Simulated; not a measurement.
What HF and r²SCAN cost for CH7GaMgSi

CH7GaMgSi has 11 atoms, and is taken here as neutral and with spin multiplicity 1. A run at the r²SCAN-D4/def2-SVP level (117 basis functions) took 2.9 s, on 2 threads of an Arm Neoverse V1.

Neighbour distances include: Mg–Ga 2.90 Å, Mg–Si 3.00 Å, Si–C 1.86 Å, Mg–C 2.13 Å. Single points, run with an electronic-structure code. Hardware for each run: 2 threads of an Arm Neoverse V1.

Method     Basis                     Energy (hartree)  Wall time  Notes
r²SCAN-D4  def2-SVP (117 functions)  −2456.15151       2.9 s      no search from other starts
HF         STO-3G (48 functions)     −2424.87835       1.9 s

No ratio is drawn from the two times, since the runs differ in settings.

The r²SCAN-D4/def2-SVP run was launched with:
    dft run input.yaml --threads 2 --pin off --max-ram 4350MiB --events-out events.jsonl --progress --plain --runs-dir runs

Each time is the wall time of a single run on a host shared with other jobs, which makes it rough. The times of the program are those of a development build of December 2026. Unless noted, its times include a search for a lower state from other starts. The results hold for the settings shown, and need not be converged.
